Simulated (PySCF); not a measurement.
# The cost of calculations on C4H13GeNO

C4H13GeNO (SMILES CO[CH2][GeH2][N](C)C) has 20 atoms, and is taken here as neutral and with spin multiplicity 1. An NMR calculation at the B3LYP/pcSseg-1 level (208 basis functions) needed 37 s in PySCF, on 1 thread of an Arm Neoverse V1. Every run below took under a minute.

Neighbour distances include: Ge–N 1.84 Å, Ge–C 1.96 Å, C–O 1.39 to 1.40 Å, C–N 1.44 Å. NMR calculations, computed with PySCF 2.14.0 (with in-house routines). Settings: pcSseg-1 (208 functions); density fitting. Each run used 1 thread of an Arm Neoverse V1.

| Method | Mean C shielding (ppm) | Mean H shielding (ppm) | HOMO–LUMO gap (eV) | Wall time | Notes |
| --- | --- | --- | --- | --- | --- |
| B3LYP | 124.0 | 28.25 | 6.70 | 37 s |  |
| PBE0 | 130.9 | 28.10 | 7.23 | 38 s | continuum solvent, dichloromethane |

No cost ratio is given, since the runs differ in settings.

Each time is the wall time of a single run on a shared host, where other jobs can slow it. The results hold for the settings shown, and need not be converged.
